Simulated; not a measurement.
# Timings for AlSiNH8O3: HF and r²SCAN

AlSiNH8O3 (SMILES [NH3+][SiH2][O][AlH-]([OH])[OH]) has 14 atoms, and is taken here as neutral and with spin multiplicity 1. A run at the r²SCAN-D4/def2-SVP level (132 basis functions) needed 3.3 s, on 2 threads of an Arm Neoverse V1.

Neighbour distances include: Si–O 1.55 Å, Al–O 1.65 to 1.87 Å, Si–N 1.90 Å, Si–H 1.46 Å. Single points, computed with an electronic-structure code. Hardware for each run: 2 threads of an Arm Neoverse V1.
- r²SCAN-D4 (def2-SVP, 132 functions; no search from other starts): 3.3 s; energy −816.76369 hartree, HOMO–LUMO gap 5.48 eV
- HF (STO-3G, 46 functions): 0.34 s; energy −804.55663 hartree

No ratio is drawn from the two times, since the runs differ in settings.

The r²SCAN-D4/def2-SVP run was launched with `dft run input.yaml --threads 2 --pin off --max-ram 6090MiB --events-out events.jsonl --progress --plain --runs-dir runs`.

Times are wall-clock times, each measured once on a host shared with other jobs, which makes it rough. The program was a development build of December 2026, and later builds may differ in speed. Unless noted, its times include a search for a lower state from other starts. Results belong to these settings; their convergence is not shown here.
